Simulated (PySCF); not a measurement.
# The cost of calculations on PH6Cl2

PH6Cl2 (SMILES Cl.Cl.[PH4+]) has 9 atoms, and is taken here with a charge of +1 and with spin multiplicity 1. An NMR calculation at the PBE0/pcSseg-2 level (213 basis functions) finished in 31 s in PySCF, on 1 thread of an Arm Neoverse V1. Every run below took under a minute.

Neighbour distances: Cl–H 1.29 Å, P–H 1.41 to 1.42 Å. No bond of normal length joins PH4, HCl and HCl, which come within 2.33 Å. TDDFT calculation with polarisability, run with PySCF 2.14.0 (with in-house routines). Settings: def2-SVPD (126 functions); density fitting. CAM-B3LYP (6 singlets and 2 triplets) took 11 s on 1 thread of an Arm Neoverse V1. Result: lowest singlet excitation 7.83 eV, HOMO–LUMO gap 10.74 eV.

The geometry is the same as above. NMR calculation with field gradients, computed with PySCF 2.14.0 (with in-house routines). Settings: pcSseg-2 (213 functions); density fitting. PBE0 took 31 s on 1 thread of an Arm Neoverse V1. Result: mean H shielding 26.01 ppm, HOMO–LUMO gap 8.08 eV.

Each time is the wall time of a single run on a shared host, where other jobs can slow it. Results belong to these settings; their convergence is not shown here.
